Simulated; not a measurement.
# How long does CCSD(T) take for C3H6AlLi?

C3H6AlLi has 11 atoms, and is taken here as neutral and with spin multiplicity 1. A run at the CCSD(T)/def2-SVP level (99 basis functions) took 20 s, on 2 threads of an AMD EPYC (Zen 3).

Neighbour distances include: Al–C 2.01 to 2.09 Å, Li–Al 2.36 Å, C–C 1.36 to 1.51 Å, Li–C 2.17 to 2.42 Å. Single points, run with an electronic-structure code. Each run used 2 threads of an AMD EPYC (Zen 3).
- PBE0 (def2-TZVPD, 225 functions; also forces): 19 s; energy −367.62696 hartree, HOMO–LUMO gap 5.78 eV, dipole 4.63 D
- MP2 (def2-TZVPP, 238 functions; 8 frozen orbitals): 17 s; energy −367.12106 hartree, correlation energy −0.63303 hartree
- CCSD(T) (def2-SVP, 99 functions; 8 frozen orbitals): 20 s; energy −366.82867 hartree, correlation energy −0.55938 hartree

No ratio to PBE0/def2-TZVPD is drawn for MP2/def2-TZVPP or CCSD(T)/def2-SVP, since the runs differ in settings.

The CCSD(T)/def2-SVP run was launched with `dft run input.yaml --threads 2 --pin off --max-ram 4350MiB --events-out events.jsonl --progress --plain --runs-dir runs`.

Each time is the wall time of a single run on a shared host, where other jobs can slow it. The times of the program are those of a development build of December 2026. Unless noted, its times include a search for a lower state from other starts. The results hold for the settings shown, and need not be converged.
